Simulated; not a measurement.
# CAlBCl at 2 levels of theory: results, times and hardware

CAlBCl (SMILES [Al][B]=[C+]Cl) has 4 atoms, and is taken here with a charge of +1 and with spin multiplicity 1. A run at the r²SCAN-D4/def2-SVP level (64 basis functions) finished in 1.9 s, on 1 thread of an Arm Neoverse V2. Every run below took under ten seconds.

Neighbour distances: C–Cl 1.60 Å, Al–B 1.97 Å, B–C 1.36 Å. Single points, run with an electronic-structure code. Hardware for each run: 1 thread of an Arm Neoverse V2.
- r²SCAN-D4 (def2-SVP, 64 functions; no search from other starts): 1.9 s; energy −764.73978 hartree
- HF (STO-3G, 28 functions): 0.22 s; energy −754.92718 hartree

No cost ratio is given, since the runs differ in settings.

The r²SCAN-D4/def2-SVP run was launched with `dft run input.yaml --threads 1 --pin off --max-ram 2610MiB --events-out events.jsonl --progress --plain --runs-dir runs`.

Times are wall-clock times, each measured once on a host shared with other jobs, which makes it rough. The program was a development build of December 2026, and later builds may differ in speed. Unless noted, its times include a search for a lower state from other starts. Results belong to these settings; their convergence is not shown here.
